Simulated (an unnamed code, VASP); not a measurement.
# How long does r²SCAN take for Mg6Se6?

The system is an interface cell of composition Mg6Se6. A relaxation of the atoms and part of the cell at the r²SCAN level (12 atoms, 9×9×2 k mesh) finished in 1.9 min in the unnamed code, on 4 threads of an Intel Xeon Platinum 8259CL (Cascade Lake).

Starting cell: 12 atoms, edges of 4.206, 4.206 and 20.605 Å, angles of 90°, 90° and 120°. Relaxation of the atoms and part of the cell, run with the unnamed code. Settings: plane waves to 500 eV with PAW (an earlier set); a 9×9×2 k mesh; no spin polarisation. r²SCAN took 1.9 min on 4 threads of an Intel Xeon Platinum 8259CL (Cascade Lake). Result: gap 3.35 eV.

Another structure of this composition: 12 atoms, edges of 4.198, 4.198 and 20.535 Å, angles of 90°, 90° and 120°. Single point with forces and stress, computed with VASP 6.6.1. Settings: plane waves to 520 eV with PAW (Mg, Se); a 9×9×2 k mesh; no spin polarisation; PBEsol. Result: gap 2.54 eV, largest force 0.009 eV/Å.

A busy host probably lengthened the run of PBEsol.

The r²SCAN run was launched with `dft run input.yaml --threads 4 --pin off --max-ram 10240MiB --backend cpu --events-out ev --progress --plain --runs-dir out`.

Each time is the wall time of a single run on a shared host, where other jobs can slow it. The times of the unnamed code are those of a development build of December 2026. Gaps lie between the cell's highest filled and lowest empty level on the k mesh. Results belong to these settings; their convergence is not shown here.
